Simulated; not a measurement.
# C3H9EuO3: results and run times by method

C3H9EuO3 has 16 atoms, and is taken here as neutral and with spin multiplicity 7, which need not be its ground state. A run at the RPA@PBE/def2-TZVP level (333 basis functions) took 56 s, on 4 threads of an Arm Neoverse V1, building on an earlier run. Every run below took under five minutes.

Neighbour distances: Eu–O 2.14 Å, C–O 1.38 Å, C–H 1.12 Å. Single points, computed with an electronic-structure code. Settings: def2-TZVP (333 functions); unrestricted; no search from other starts; core potential; started from an earlier run. Each run used 4 threads of an Arm Neoverse V1.

| Method | Energy (hartree) | Correlation energy (hartree) | Dipole (D) | Wall time | Notes |
| --- | --- | --- | --- | --- | --- |
| PBE-D4 | −1055.70040 | – | 0.08 | 38 s | also forces |
| r²SCAN-D4 | −1055.85097 | – | – | 87 s |  |
| CAM-B3LYP-D4 | −1055.88107 | – | – | 3.2 min |  |
| PBE0-D4 | −1055.61156 | – | – | 92 s |  |
| ωB97M-V | −1055.70931 | – | 0.08 | 3.9 min | also forces |
| MP2 | −1054.21493 | −2.14411 | – | 69 s | 10 frozen orbitals |
| RPA@PBE | −1055.10562 | −3.27727 | – | 56 s | 10 frozen orbitals |

No ratio to PBE-D4 is drawn for the higher levels, because of different settings or a start from an earlier run. ⟨S²⟩ of the unrestricted determinant reaches 12.32, against 12.00 for a pure spin state.

The RPA@PBE run was launched with `dft run in.yaml --threads 4 --pin off --events-out ev --progress --plain --max-ram 6963MiB`.

Each time is the wall time of a single run on a host shared with other jobs, which makes it rough. The times of the program are those of a development build of December 2026. The results hold for the settings shown, and need not be converged.
